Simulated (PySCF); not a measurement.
Timings for C7H4F4O: OLYP and CAM-B3LYP

C7H4F4O (SMILES Fc1cccc(OC(F)F)c1F) has 16 atoms, and is taken here as neutral and with spin multiplicity 1. An NMR calculation at the CAM-B3LYP/pcSseg-1 level (224 basis functions) finished in 60 s in PySCF, on 1 thread of an AMD EPYC 7B13 (Zen 3). Every run below took under five minutes.

Neighbour distances: C–F 1.34 to 1.36 Å, C–O 1.34 to 1.39 Å, C–C 1.38 to 1.40 Å, C–H 1.08 to 1.10 Å. NMR calculations, run with PySCF 2.14.0 (with in-house routines). Settings: pcSseg-1 (224 functions); density fitting; continuum solvent, dichloromethane. Each one ran with 1 thread of an AMD EPYC 7B13 (Zen 3).

Method     Mean C shielding (ppm)  Mean H shielding (ppm)  HOMO–LUMO gap (eV)  Wall time  Notes
OLYP       52.9                    24.31                   4.92                19 s
CAM-B3LYP  45.4                    24.18                   9.21                60 s       also field gradients

No cost ratio is given, since the runs differ in settings.

Each time is the wall time of a single run on a shared host, where other jobs can slow it. Results belong to these settings; their convergence is not shown here.
